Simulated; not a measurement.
# How long does CCSD(T) take for BHSO?

BHSO has 4 atoms, and is taken here as neutral and with spin multiplicity 1. A run at the CCSD(T)/def2-TZVPP level (118 basis functions) finished in 4.9 s, on 2 threads of an Arm Neoverse N1. Every run below took under ten seconds.

Neighbour distances: S–O 1.67 Å, B–O 1.29 Å, S–H 1.34 Å. Single points, computed with an electronic-structure code. Settings: def2-TZVPP (118 functions). Each one ran with 2 threads of an Arm Neoverse N1.
- PBE-D4: 1.2 s; energy −498.55570 hartree
- r²SCAN-D4: 2.8 s; energy −498.75713 hartree
- B3LYP-D4: 1.5 s; energy −498.87070 hartree
- PBE0-D4: 1.4 s; energy −498.58554 hartree, HOMO–LUMO gap 5.01 eV
- ωB97M-V: 5.5 s; energy −498.79712 hartree
- CCSD(T) (7 frozen orbitals): 4.9 s; energy −498.17669 hartree, correlation energy −0.52793 hartree

At the same numerical settings on the same kind of machine, r²SCAN-D4 took about 2.3 times as long as PBE-D4, ωB97M-V about 4.6 times and CCSD(T) about 4.1 times.

The CCSD(T) run was launched with `dft run in.yaml --threads 2 --pin off --events-out ev --progress --plain --max-ram 4352MiB`.

Times are wall-clock times, each measured once on a shared host, where other jobs can slow it. The times of the program are those of a development build of December 2026. Unless noted, its times include a search for a lower state from other starts. Results belong to these settings; their convergence is not shown here.
